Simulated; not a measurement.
MgAlPNH2 at 2 levels of theory: results, times and hardware

MgAlPNH2 has 6 atoms, and is taken here with a charge of +1 and with spin multiplicity 1. A run at the r²SCAN-D4/def2-SVP level (78 basis functions) took 7.5 s, on 1 thread of an AMD EPYC (Zen 3).

Neighbour distances include: Mg–P 2.93 Å, Mg–Al 2.73 Å, P–N 1.57 Å, Al–N 1.78 Å. Single points, computed with an electronic-structure code. Hardware for each run: 1 thread of an AMD EPYC (Zen 3).

Method     Basis                    Energy (hartree)  Wall time  Notes
r²SCAN-D4  def2-SVP (78 functions)  −839.12042        7.5 s      no search from other starts
HF         STO-3G (34 functions)    −827.79463        1.6 s

No ratio is drawn from the two times, since the runs differ in settings. A busy host probably lengthened the run of r²SCAN-D4/def2-SVP.

The r²SCAN-D4/def2-SVP run was launched with:
    dft run input.yaml --threads 1 --pin off --max-ram 2610MiB --events-out events.jsonl --progress --plain --runs-dir runs

Each time is the wall time of a single run on a shared host, where other jobs can slow it. The program was a development build of December 2026, and later builds may differ in speed. Unless noted, its times include a search for a lower state from other starts. Results belong to these settings; their convergence is not shown here.
